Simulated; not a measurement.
# The cost of calculations on CH6NSbTe

CH6NSbTe (SMILES N[CH2][SbH][TeH]) has 10 atoms, and is taken here as neutral and with spin multiplicity 1. A run at the CCSD(T)/def2-TZVPP level (246 basis functions) needed 6.4 min, on 4 threads of an Arm Neoverse V2. Every run below took under ten minutes.

Neighbour distances include: Sb–Te 2.76 Å, C–Sb 2.22 Å, C–N 1.43 Å, Te–H 1.66 Å. Single points, computed with an electronic-structure code. Settings: core potential. Each run used 4 threads of an Arm Neoverse V2.

| Method | Basis | Energy (hartree) | Correlation energy (hartree) | HOMO–LUMO gap (eV) | Dipole (D) | Wall time | Notes |
| --- | --- | --- | --- | --- | --- | --- | --- |
| LDA | def2-TZVPP (246 functions) | −603.19665 | – | 2.92 | – | 1.5 s |  |
| BLYP-D4 | def2-TZVPP (246 functions) | −604.66600 | – | 2.96 | – | 2.7 s |  |
| B97M-V | def2-TZVPP (246 functions) | −604.76882 | – | 3.51 | – | 12 s |  |
| r²SCAN-D4 | def2-TZVPP (246 functions) | −604.93748 | – | 3.39 | 1.22 | 6.5 s | also forces |
| BHLYP-D4 | def2-TZVPP (246 functions) | −604.61784 | – | 6.51 | – | 5.5 s |  |
| HSE06-D4 | def2-TZVPP (246 functions) | −604.69573 | – | 4.06 | – | 4.2 s |  |
| PBE0-D4 | def2-TZVPP (246 functions) | −604.70503 | – | 4.81 | – | 3.6 s |  |
| PBE-QIDH | def2-TZVPP (246 functions) | −604.31856 | – | – | – | 8.0 s | 10 frozen orbitals |
| MP2 | def2-QZVPP (458 functions) | −603.76192 | −1.64290 | – | – | 25 s | 10 frozen orbitals |
| RPA@PBE | def2-TZVPP (246 functions) | −603.79730 | −1.74121 | – | – | 8.5 s | 10 frozen orbitals |
| CCSD(T) | def2-TZVPP (246 functions) | −603.35823 | −1.24781 | – | – | 6.4 min | 10 frozen orbitals |

With matching settings and hardware, PBE-QIDH/def2-TZVPP took about 5.3 times as long as LDA/def2-TZVPP, RPA@PBE/def2-TZVPP about 5.6 times and CCSD(T)/def2-TZVPP about 260 times. No ratio to LDA/def2-TZVPP is drawn for r²SCAN-D4/def2-TZVPP or MP2/def2-QZVPP, since the runs differ in settings.

The CCSD(T)/def2-TZVPP run was launched with `dft run in.yaml --threads 4 --pin off --events-out ev --progress --plain --max-ram 10444MiB`.

Times are wall-clock times, each measured once on a shared host, where other jobs can slow it. The program was a development build of December 2026, and later builds may differ in speed. Unless noted, its times include a search for a lower state from other starts. The results hold for the settings shown, and need not be converged.
